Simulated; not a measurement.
What HF and r²SCAN cost for CI4

CI4 has 5 atoms, and is taken here as neutral and with spin multiplicity 1. A run at the r²SCAN-D4/def2-SVP level (118 basis functions) needed 5.7 s, on 2 threads of an Intel Xeon at 2.5 GHz (Skylake/Cascade Lake).

Neighbour distances: I–I 2.83 to 3.47 Å, C–I 2.08 to 2.09 Å. Single points, run with an electronic-structure code. Each run used 2 threads of an Intel Xeon at 2.5 GHz (Skylake/Cascade Lake).

Method     Basis                     Energy (hartree)  Wall time  Notes
r²SCAN-D4  def2-SVP (118 functions)  −1229.15623       5.7 s      no search from other starts; core potential
HF         STO-3G (113 functions)    −27439.87177      20 s

No ratio is drawn from the two times, since the runs differ in settings.

The r²SCAN-D4/def2-SVP run was launched with:
    dft run input.yaml --threads 2 --pin off --max-ram 4350MiB --events-out events.jsonl --progress --plain --runs-dir runs

Times are wall-clock times, each measured once on a shared host, where other jobs can slow it. The times of the program are those of a development build of December 2026. Unless noted, its times include a search for a lower state from other starts. The results hold for the settings shown, and need not be converged.
